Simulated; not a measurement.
# InNHO: results and run times by method

InNHO (SMILES [NH-][In+][O-]) has 4 atoms, and is taken here with a charge of −1 and with spin multiplicity 1. A run at the CCSD(T)/def2-TZVPPD level (150 basis functions) needed 23 s, on 1 thread of an Arm Neoverse V2. Every run below took under a minute.

Neighbour distances: In–O 1.84 Å, In–N 1.97 Å, N–H 1.02 Å. Single points, computed with an electronic-structure code. Each run used 1 thread of an Arm Neoverse V2.

| Method | Basis | Energy (hartree) | Wall time | Notes |
| --- | --- | --- | --- | --- |
| r²SCAN-D4 | def2-SVPD (83 functions) | −320.59131 | 1.5 s | no search from other starts; core potential |
| HF | STO-3G (38 functions) | −5810.71857 | 0.34 s |  |

No cost ratio is given, since the runs differ in settings.

Another geometry was used too. Neighbour distances: In–O 1.90 Å, In–N 1.96 Å, N–H 1.03 Å. Single point, run with an electronic-structure code. Settings: def2-TZVPPD (150 functions); core potential. CCSD(T) (6 frozen orbitals) took 23 s on 1 thread of an Arm Neoverse V2. Result: energy −319.88236 hartree, correlation energy −0.80728 hartree.

The CCSD(T)/def2-TZVPPD run was launched with `dft run input.yaml --threads 1 --pin off --max-ram 2610MiB --events-out events.jsonl --progress --plain --runs-dir runs`.

Each time is the wall time of a single run on a host shared with other jobs, which makes it rough. The program was a development build of December 2026, and later builds may differ in speed. Unless noted, its times include a search for a lower state from other starts. Results belong to these settings; their convergence is not shown here.
